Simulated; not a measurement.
# Timings for C2H6OSi2: PBE, CCSD(T) and more

C2H6OSi2 has 11 atoms, and is taken here as neutral and with spin multiplicity 1. A run at the CCSD(T)/def2-TZVPP level (261 basis functions) finished in 2.7 min, on 4 threads of an Arm Neoverse V1.

Neighbour distances include: Si–Si 2.67 Å, Si–C 1.86 to 1.94 Å, C–O 1.20 Å, Si–H 1.48 to 1.76 Å. Single points, run with an electronic-structure code. Hardware for each run: 4 threads of an Arm Neoverse V1.

| Method | Basis | Energy (hartree) | Correlation energy (hartree) | HOMO–LUMO gap (eV) | Dipole (D) | Wall time | Notes |
| --- | --- | --- | --- | --- | --- | --- | --- |
| PBE-D4 | def2-TZVPP (261 functions) | −733.56457 | – | 1.79 | 3.21 | 2.8 s | also forces |
| r²SCAN-D4 | def2-TZVPP (261 functions) | −733.89678 | – | 2.09 | 3.38 | 5.5 s | also forces |
| B3LYP-D4 | def2-TZVPP (261 functions) | −734.09332 | – | 3.47 | 3.46 | 5.5 s | also forces |
| PBE0-D4 | def2-TZVPP (261 functions) | −733.61796 | – | 3.84 | – | 3.5 s |  |
| ωB97X-V | def2-TZVPP (261 functions) | −733.88277 | – | 8.15 | – | 9.0 s |  |
| B2PLYP | def2-TZVPP (261 functions) | −733.66409 | – | – | – | 6.5 s | 13 frozen orbitals |
| MP2 | def2-QZVPP (491 functions) | −732.82201 | −0.85661 | – | – | 27 s | 13 frozen orbitals |
| CCSD(T) | def2-TZVPP (261 functions) | −732.82830 | −0.88760 | – | – | 2.7 min | 13 frozen orbitals |

At the same numerical settings on the same kind of machine, r²SCAN-D4/def2-TZVPP took about 2.0 times as long as PBE-D4/def2-TZVPP, and B3LYP-D4/def2-TZVPP about 2.0 times. No ratio to PBE-D4/def2-TZVPP is drawn for the other higher levels, since the runs differ in settings.

The CCSD(T)/def2-TZVPP run was launched with `dft run in.yaml --threads 4 --pin off --events-out ev --progress --plain --max-ram 10444MiB`.

Times are wall-clock times, each measured once on a shared host, where other jobs can slow it. The program was a development build of December 2026, and later builds may differ in speed. Unless noted, its times include a search for a lower state from other starts. The results hold for the settings shown, and need not be converged.
